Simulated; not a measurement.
# What PBE and CCSD(T) cost for In4Sb4H14

In4Sb4H14 has 22 atoms, and is taken here as neutral and with spin multiplicity 1. A run at the CCSD(T)/def2-SVP level (278 basis functions) took 27 s, on one NVIDIA H100 GPU and 2 threads of an AMD EPYC 7R13 (Zen 3), building on an earlier run. Every run below took under a minute.

Neighbour distances: In–Sb 2.85 to 2.96 Å, Sb–H 1.70 to 1.71 Å, In–H 1.72 to 1.73 Å. Single points, computed with an electronic-structure code. Settings: no search from other starts. Each one ran with one NVIDIA H100 GPU and 2 threads of an AMD EPYC 7R13 (Zen 3).

| Method | Basis | Energy (hartree) | Correlation energy (hartree) | HOMO–LUMO gap (eV) | Dipole (D) | Wall time | Notes |
| --- | --- | --- | --- | --- | --- | --- | --- |
| PBE-D4 | def2-SVP (278 functions) | −1729.94301 | – | 3.57 | – | 9.0 s | core potential; started from an earlier run |
| r²SCAN-D4 | def2-TZVP (484 functions) | −1730.69648 | – | 3.96 | 2.66 | 11 s | density fitting; core potential; started from an earlier run; also forces |
| HF | STO-3G (230 functions) | −47745.49520 | – | 13.28 | – | 5.5 s |  |
| PBE0-D4 | def2-SVP (278 functions) | −1730.01608 | – | 5.20 | – | 7.5 s | core potential; started from an earlier run |
| MP2 | def2-TZVP (484 functions) | −1724.67162 | −2.60020 | – | – | 12 s | 32 frozen orbitals; core potential; started from an earlier run |
| RPA@PBE | def2-TZVP (484 functions) | −1725.63695 | −3.73641 | – | – | 14 s | 32 frozen orbitals; core potential; started from an earlier run |
| CCSD(T) | def2-SVP (278 functions) | −1723.06874 | −1.05900 | – | – | 27 s | 32 frozen orbitals; core potential; started from an earlier run |

No ratio to PBE-D4/def2-SVP is drawn for the higher levels, because of different settings or a start from an earlier run.

The CCSD(T)/def2-SVP run was launched with `dft run in.yaml --threads 2 --pin off --events-out ev --progress --plain --max-ram 32768MiB --backend cuda --devices 0, --max-vram 18GiB`.

Times are wall-clock times, each measured once on a host shared with other jobs, which makes it rough. Other jobs may have used the GPU too. The times of the program are those of a development build of December 2026. The results hold for the settings shown, and need not be converged.
